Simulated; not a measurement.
Timings for C3H9P: PBE, PBE0 and more

C3H9P has 13 atoms, and is taken here with a charge of +1 and with spin multiplicity 2. A run at the PBE0-D4/def2-SVP level (105 basis functions) took 4.5 s, on 4 threads of an Intel Xeon at 2.5 GHz (Skylake/Cascade Lake). Every run below took under a minute.

Neighbour distances: C–P 1.79 Å, C–H 1.09 to 1.10 Å. Single points, run with an electronic-structure code. Settings: unrestricted. Each run used 4 threads of an Intel Xeon at 2.5 GHz (Skylake/Cascade Lake).

Method     Basis                     Energy (hartree)  Wall time  Notes
LDA        def2-TZVPP                −458.44747        7.4 s
PBE-D4     def2-TZVPP                −460.54673        9.5 s
r²SCAN-D4  def2-TZVPP                −460.77687        17 s
B3LYP-D4   def2-TZVPP                −460.91357        20 s
PBE0-D4    def2-SVP (105 functions)  −460.34675        4.5 s
ωB97M-V    def2-TZVPP                −460.76557        29 s
B2PLYP     def2-TZVPP                −460.62724        26 s       8 frozen orbitals

No ratio to PBE-D4/def2-TZVPP is drawn for the higher levels, because of different settings or searches for a lower state.

The PBE0-D4/def2-SVP run was launched with:
    dft run input.yaml --threads 4 --pin off --max-ram 10240MiB --backend cpu --events-out ev --progress --plain --runs-dir out

Times are wall-clock times, each measured once on a shared host, where other jobs can slow it. The times of the program are those of a development build of December 2026. Unless noted, its times include a search for a lower state from other starts. The results hold for the settings shown, and need not be converged.
